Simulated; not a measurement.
# The cost of calculations on ZrCo2Sn

The system is a crystal of composition ZrCo2Sn. A relaxation of cell and atoms at the r²SCAN level (4 atoms, 12×12×12 k mesh) needed 4.4 min, on 1 thread of an Arm Neoverse V1.

Starting cell: 4 atoms, space group Fm-3m, edges of 4.429 Å, angles of 60°, 15.36 Å³ per atom. Relaxations of cell and atoms, run with an electronic-structure code. Further output: populations. Settings: a 12×12×12 k mesh; spin-polarised. Hardware for each run: 1 thread of an Arm Neoverse V1.
- PBE (plane waves to 420 eV with PAW): 2.1 min; relaxed volume 15.55 Å³/atom, no gap, net moment 2.00 μB
- r²SCAN (plane waves to 500 eV with PAW): 4.4 min; relaxed volume 15.34 Å³/atom, no gap, net moment 2.00 μB

No ratio is drawn from the two times, since the runs differ in settings.

The r²SCAN run was launched with `dft run input.yaml --threads 1 --pin off --max-ram 2560MiB --backend cpu --events-out ev --progress --plain --runs-dir out`.

Each time is the wall time of a single run on a shared host, where other jobs can slow it. The times of the program are those of a development build of December 2026. With spin, its times can include a search for a lower state. Some runs may not have reached the lowest state. The results hold for the settings shown, and need not be converged.
